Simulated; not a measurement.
# The cost of calculations on C2H4F

C2H4F has 7 atoms, and is taken here with a charge of +1 and with spin multiplicity 1. A run at the r²SCAN-D4/def2-SVP level (62 basis functions) took 1.2 s, on 1 thread of an Arm Neoverse V1.

Neighbour distances: C–C 1.23 Å, F–H 0.94 Å, C–H 1.07 to 1.30 Å. No bond of normal length joins C2H3 and HF, which come within 1.65 Å. Single points, run with an electronic-structure code. Each one ran with 1 thread of an Arm Neoverse V1.
- r²SCAN-D4 (def2-SVP, 62 functions; no search from other starts): 1.2 s; energy −177.80548 hartree
- HF (STO-3G, 19 functions): 0.08 s; energy −174.73283 hartree

No cost ratio is given, since the runs differ in settings.

The r²SCAN-D4/def2-SVP run was launched with `dft run input.yaml --threads 1 --pin off --max-ram 2610MiB --events-out events.jsonl --progress --plain --runs-dir runs`.

Times are wall-clock times, each measured once on a shared host, where other jobs can slow it. The program was a development build of December 2026, and later builds may differ in speed. Unless noted, its times include a search for a lower state from other starts. Results belong to these settings; their convergence is not shown here.
